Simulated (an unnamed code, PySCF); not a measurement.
# Timings for C2H6BFN2: PBE and more

C2H6BFN2 (SMILES C=NCB(N)F) has 12 atoms, and is taken here as neutral and with spin multiplicity 1.

Neighbour distances include: B–F 1.34 Å, C–N 1.26 to 1.44 Å, B–N 1.39 Å, B–C 1.59 Å. NMR calculations, run with PySCF 2.14.0 (with in-house routines). Settings: pcSseg-2 (300 functions); density fitting. Hardware for each run: 1 thread of an Arm Neoverse V1.

| Method | Mean C shielding (ppm) | Mean H shielding (ppm) | HOMO–LUMO gap (eV) | Wall time |
| --- | --- | --- | --- | --- |
| OPBE | 78.4 | 26.42 | 4.49 | 56 s |
| PBE | 70.1 | 26.40 | 4.42 | 60 s |
| B3LYP | 70.7 | 26.69 | 6.51 | 56 s |
| LC-ωPBE | 76.9 | 26.63 | 12.13 | 93 s |
| PBE0 | 75.2 | 26.51 | 6.99 | 59 s |

With matching settings and hardware, PBE0 took about as long as PBE.

Another geometry was used too. Neighbour distances include: B–F 1.35 Å, C–N 1.26 to 1.45 Å, B–N 1.39 Å, B–C 1.59 Å. Single points, computed with the unnamed code. Each one ran with 2 threads of an Intel Xeon at 2.7 GHz.

| Method | Basis | Energy (hartree) | Correlation energy (hartree) | Notes |
| --- | --- | --- | --- | --- |
| MP2 | def2-TZVPP (270 functions) | −313.56103 | −1.08759 | 6 frozen orbitals |
| CCSD(T) | def2-SVP (114 functions) | −313.04699 | −0.94138 | 6 frozen orbitals |

Another geometry was used too. Neighbour distances include: B–F 1.34 Å, C–N 1.25 to 1.43 Å, B–N 1.38 Å, B–C 1.60 Å. Single point, run with the unnamed code. Settings: def2-SVP (114 functions); no search from other starts. r²SCAN-D4 result: energy −313.70087 hartree.

The MP2/def2-TZVPP run was launched with `dft run input.yaml --threads 2 --pin off --max-ram 4350MiB --events-out events.jsonl --progress --plain --runs-dir runs`.

Each time is the wall time of a single run on a host shared with other jobs, which makes it rough. The unnamed code was a development build of December 2026. The results hold for the settings shown, and need not be converged.
